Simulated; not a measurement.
GaAlP2: results and run times by method

The system is a crystal of composition GaAlP2. A run at the HSE06 level (8 atoms, 4×4×4 k mesh) finished in 2.2 min, on 4 threads of an Arm Neoverse V1.

Cell: 8 atoms, space group I-42d, edges of 6.695 Å, angles of 131.8°, 131.8° and 70.5°, 20.41 Å³ per atom. Single points with forces, stress and bands on a path, run with an electronic-structure code. Settings: no spin polarisation. Each run used 4 threads of an Arm Neoverse V1.

Method  Basis        k mesh  Gap (eV)  Pressure (GPa)  Largest force (eV/Å)  Wall time  Notes
PBE     PAW, 420 eV  6×6×6   1.62      1.9             0.073                 11 s
r²SCAN  PAW, 500 eV  6×6×6   1.91      0.0             0.000                 13 s       also fields on a grid
HSE06   PAW, 420 eV  4×4×4   2.28      0.3             0.049                 2.2 min    also fields on a grid
PBE0    PAW, 420 eV  4×4×4   2.95      0.1             0.040                 2.3 min

No ratio to PBE is drawn for r²SCAN, HSE06 or PBE0, since the runs differ in settings.

Starting cell: 8 atoms, space group I-42d, edges of 6.747 Å, angles of 131.8°, 131.8° and 70.5°, 20.89 Å³ per atom. Relaxation of cell and atoms, computed with an electronic-structure code. Settings: plane waves to 500 eV with PAW; a 6×6×6 k mesh; no spin polarisation. r²SCAN took 36 s on 4 threads of an Arm Neoverse V1. Result: relaxed volume 20.41 Å³/atom, gap 1.91 eV.

The HSE06 run was launched with:
    dft run input.yaml --threads 4 --pin off --max-ram 6451MiB --backend cpu --events-out ev --progress --plain --runs-dir out

Each time is the wall time of a single run on a shared host, where other jobs can slow it. The program was a development build of December 2026, and later builds may differ in speed. Gaps are read on the k mesh, which can miss the band edges. The results hold for the settings shown, and need not be converged.
